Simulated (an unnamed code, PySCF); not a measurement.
# How long does PBE0 take for C6H7NOS?

C6H7NOS (SMILES CSc1ccc(C=N)o1) has 16 atoms, and is taken here as neutral and with spin multiplicity 1. A TDDFT calculation at the PBE0/def2-SVPD level (246 basis functions) needed 37 s in PySCF, on 1 thread of an Arm Neoverse V2.

Neighbour distances include: C–S 1.74 to 1.82 Å, C–O 1.34 to 1.37 Å, C–N 1.26 Å, C–C 1.37 to 1.44 Å. Single points, computed with the unnamed code. Each one ran with 4 threads of an Arm Neoverse V1.

| Method | Basis | Energy (hartree) | Notes |
| --- | --- | --- | --- |
| r²SCAN-D4 | def2-SVP (165 functions) | −760.35493 | no search from other starts |
| HF | STO-3G (56 functions) | −749.21103 |  |

Another geometry was used too. Neighbour distances include: C–S 1.74 to 1.82 Å, C–O 1.34 to 1.37 Å, C–N 1.27 Å, C–C 1.37 to 1.43 Å. TDDFT calculation with polarisability, run with PySCF 2.14.0 (with in-house routines). Settings: def2-SVPD (246 functions); density fitting. PBE0 (6 singlets and 2 triplets) took 37 s on 1 thread of an Arm Neoverse V2. Result: lowest singlet excitation 4.15 eV, HOMO–LUMO gap 4.59 eV.

The r²SCAN-D4/def2-SVP run was launched with `dft run input.yaml --threads 4 --pin off --max-ram 7830MiB --events-out events.jsonl --progress --plain --runs-dir runs`.

Each time is the wall time of a single run on a shared host, where other jobs can slow it. The unnamed code was a development build of December 2026. The results hold for the settings shown, and need not be converged.
